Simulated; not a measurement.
# The cost of calculations on Ba7NbSn8O24

The system is a supercell of composition Ba7NbSn8O24 with a charge of +2 per cell. A run at the HSE06 level (40 atoms, 1×1×1 shifted k mesh) needed 2.8 min, on 8 threads of an Intel Xeon 6975P-C (Granite Rapids).

Cell: 40 atoms, edges of 8.244 Å, angles of 90°, 14.01 Å³ per atom. Single points with forces, populations and analysis of states, computed with an electronic-structure code. Settings: a 1×1×1 shifted k mesh; spin-polarised; symmetry off. Each one ran with 8 threads of an Intel Xeon 6975P-C (Granite Rapids).
- r²SCAN (plane waves to 500 eV with PAW): 23 s; gap 0.54 eV, largest force 0.756 eV/Å, net moment 1.00 μB
- HSE06 (plane waves to 420 eV with PAW): 2.8 min; gap 1.34 eV, largest force 0.803 eV/Å, net moment 1.00 μB

No cost ratio is given, since the runs differ in settings. The forces show that the atoms are well away from equilibrium.

The HSE06 run was launched with `dft run in.yaml --threads 8 --pin off --max-ram 15200MiB --runs-dir r --events-out ev --progress --plain`.

Each time is the wall time of a single run on a host shared with other jobs, which makes it rough. The times of the program are those of a development build of December 2026. With spin, its times can include a search for a lower state. Gaps lie between the cell's highest filled and lowest empty level on the k mesh. The 1×1×1 mesh is coarse, and a denser one would cost more. Results belong to these settings; their convergence is not shown here.
